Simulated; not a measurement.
# Timings for SiSbPF: HF and r²SCAN

SiSbPF (SMILES F[P]1[Si-]=[Sb]1) has 4 atoms, and is taken here with a charge of −1 and with spin multiplicity 1. A run at the r²SCAN-D4/def2-SVPD level (103 basis functions) needed 6.3 s, on 1 thread of an AMD EPYC (Zen 3).

Neighbour distances: Sb–P 2.48 Å, Si–Sb 2.45 Å, Si–P 2.23 Å, P–F 1.72 Å. Single points, run with an electronic-structure code. Each one ran with 1 thread of an AMD EPYC (Zen 3).
- r²SCAN-D4 (def2-SVPD, 103 functions; no search from other starts; core potential): 6.3 s; energy −970.76936 hartree, HOMO–LUMO gap 2.23 eV
- HF (STO-3G, 50 functions): 1.6 s; energy −6971.76603 hartree

No ratio is drawn from the two times, since the runs differ in settings.

The r²SCAN-D4/def2-SVPD run was launched with `dft run input.yaml --threads 1 --pin off --max-ram 2610MiB --events-out events.jsonl --progress --plain --runs-dir runs`.

Times are wall-clock times, each measured once on a host shared with other jobs, which makes it rough. The times of the program are those of a development build of December 2026. Unless noted, its times include a search for a lower state from other starts. Results belong to these settings; their convergence is not shown here.
